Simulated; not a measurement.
The cost of calculations on Al2SiH

Al2SiH has 4 atoms, and is taken here as neutral and with spin multiplicity 2. A run at the CCSDT(Q)/cc-pVDZ level (59 basis functions) took 93 s, on 1 thread of an Arm Neoverse V1. Every run below took under five minutes.

Neighbour distances: Al–Si 2.36 to 2.54 Å, Al–H 1.58 Å. Single points, computed with an electronic-structure code. Hardware for each run: 1 thread of an Arm Neoverse V1.

Method         Basis                   Energy (hartree)  Correlation energy (hartree)  Wall time  Notes
PBE            cc-pVDZ (59 functions)  −774.42808        –                             13 s       unrestricted
r²SCAN         cc-pVDZ (59 functions)  −774.75745        –                             35 s       unrestricted
HF             cc-pVDZ (59 functions)  −773.24937        –                             4.7 s      unrestricted
B3LYP          cc-pVDZ (59 functions)  −774.90098        –                             6.0 s      unrestricted
PBE0           cc-pVDZ (59 functions)  −774.49352        –                             8.0 s      unrestricted
ωB97M-V        cc-pVDZ (59 functions)  −774.78474        –                             24 s       unrestricted
B2PLYP         cc-pVDZ (59 functions)  −774.47526        –                             7.5 s      15 frozen orbitals; unrestricted
RPA@PBE        cc-pVDZ (59 functions)  −773.59894        −0.38435                      19 s       15 frozen orbitals; unrestricted
MRCISD+Q(9,9)  cc-pVDZ (59 functions)  −773.48111        –                             34 s       frozen core; restricted open-shell
BCCD           cc-pVDZ (59 functions)  −773.46671        −0.22220                      27 s       15 frozen orbitals; unrestricted
CCSD(T)        cc-pVDZ (59 functions)  −773.48056        −0.23606                      26 s       15 frozen orbitals; unrestricted
CCSDT          STO-3G (28 functions)   −764.06698        −0.14260                      19 s       no frozen orbitals; unrestricted; no search from other starts
CCSDT(Q)       cc-pVDZ (59 functions)  −773.48547        −0.24096                      93 s       15 frozen orbitals; unrestricted

No ratio to PBE/cc-pVDZ is drawn for the higher levels, because of different settings or searches for a lower state. Some correlated runs don't start from the lowest Hartree–Fock determinant. ⟨S²⟩ of the unrestricted determinant reaches 1.63, against 0.75 for a pure spin state. CCSDT(Q)/cc-pVDZ lies 4.91 millihartree below CCSD(T)/cc-pVDZ. The T1 diagnostic reaches 0.094, so coupled cluster is less dependable here than usual.

The CCSDT(Q)/cc-pVDZ run was launched with:
    dft run in.yaml --threads 1 --pin off --events-out ev --progress --plain --max-ram 2393MiB

Times are wall-clock times, each measured once on a shared host, where other jobs can slow it. The program was a development build of December 2026, and later builds may differ in speed. Unless noted, its times include a search for a lower state from other starts. The results hold for the settings shown, and need not be converged.
